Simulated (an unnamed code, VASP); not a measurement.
# How long does r²SCAN take for K2PbO2?

The system is a crystal of composition K2PbO2. A relaxation of cell and atoms at the r²SCAN+rVV10 level (5 atoms, 12×12×2 k mesh) took 68 min in VASP, with 1 MPI rank on an Intel Xeon (Emerald Rapids).

Starting cell: 5 atoms, space group P-3m1, edges of 3.742, 3.742 and 10.756 Å, angles of 90°, 90° and 120°, 26.09 Å³ per atom. Relaxation of cell and atoms, computed with VASP 6.6.1. Settings: plane waves to 660 eV with PAW (K_sv, O, Pb_d); a 12×12×2 k mesh; no spin polarisation. r²SCAN+rVV10 took 68 min with 1 MPI rank on an Intel Xeon (Emerald Rapids). Result: relaxed volume 26.23 Å³/atom, no gap.

The time of r²SCAN+rVV10 includes a first relaxation with PBE, which took 8.5 min.

Starting cell: 10 atoms, space group P1, edges of 7.511, 3.712 and 10.745 Å, angles of 90.6°, 89.8° and 120.8°, 25.72 Å³ per atom. Relaxation of cell and atoms, run with the unnamed code. Further output: fields on a grid. Settings: plane waves to 420 eV with PAW; a 6×6×2 k mesh; no spin polarisation; PBEsol. Result: relaxed volume 21.70 Å³/atom, gap 1.83 eV.

Each step of the r²SCAN+rVV10 run was launched with `mpirun -np 1 vasp_std > vasp.out`.

Each time is the wall time of a single run on a host shared with other jobs, which makes it rough. Gaps are read on the k mesh, which can miss the band edges. Results belong to these settings; their convergence is not shown here.
